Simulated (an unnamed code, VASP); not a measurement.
# LiBeH3 at 2 levels of theory: results, times and hardware

The system is a crystal of composition LiBeH3. A relaxation of cell and atoms at the r²SCAN+rVV10 level (5 atoms, 10×10×10 k mesh) finished in 48 s in the unnamed code, on 2 threads of an Arm Neoverse V2.

Starting cell: 5 atoms, space group R3m, edges of 6.235 Å, angles of 23.6°, 6.84 Å³ per atom. Relaxation of cell and atoms, computed with the unnamed code. Settings: plane waves to 500 eV with PAW; a 10×10×10 k mesh; no spin polarisation. r²SCAN+rVV10 took 48 s on 2 threads of an Arm Neoverse V2. Result: relaxed volume 7.29 Å³/atom, gap 2.40 eV.

The cell is the same as at the start above. Single point with forces and stress, run with VASP 6.6.1. Settings: plane waves to 750 eV with PAW (Be, H, Li_sv); an 8×8×8 k mesh; no spin polarisation; PBEsol with 1 MPI rank on an Intel Xeon. Result: gap 1.95 eV, pressure 0.1 GPa, largest force 0.020 eV/Å.

The r²SCAN+rVV10 run was launched with `dft run input.yaml --threads 2 --pin off --max-ram 2211MiB --backend cpu --events-out ev --progress --plain --runs-dir out`.

Times are wall-clock times, each measured once on a shared host, where other jobs can slow it. The times of the unnamed code are those of a development build of December 2026. Gaps are read on the k mesh, which can miss the band edges. Results belong to these settings; their convergence is not shown here.
